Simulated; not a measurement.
# How long does r²SCAN take for MgTiF4?

The system is a crystal of composition MgTiF4. A run at the r²SCAN level (6 atoms, 10×10×8 k mesh) needed 68 s, on 1 thread of an Arm Neoverse N1.

Cell: 6 atoms, space group P4/mmm, edges of 3.603, 3.603 and 5.113 Å, angles of 90°, 11.06 Å³ per atom. Single points with forces and stress, computed with an electronic-structure code. Settings: a 10×10×8 k mesh; no spin polarisation. Each run used 1 thread of an Arm Neoverse N1.
- PBE (plane waves to 420 eV with PAW): 23 s; no gap, pressure −1.5 GPa, largest force 0.366 eV/Å
- r²SCAN (plane waves to 500 eV with PAW): 68 s; no gap, pressure −6.1 GPa, largest force 0.383 eV/Å

No cost ratio is given, since the runs differ in settings.

The r²SCAN run was launched with `dft run input.yaml --threads 1 --pin off --max-ram 2560MiB --backend cpu --events-out ev --progress --plain --runs-dir out`.

Times are wall-clock times, each measured once on a host shared with other jobs, which makes it rough. The times of the program are those of a development build of December 2026. Results belong to these settings; their convergence is not shown here.
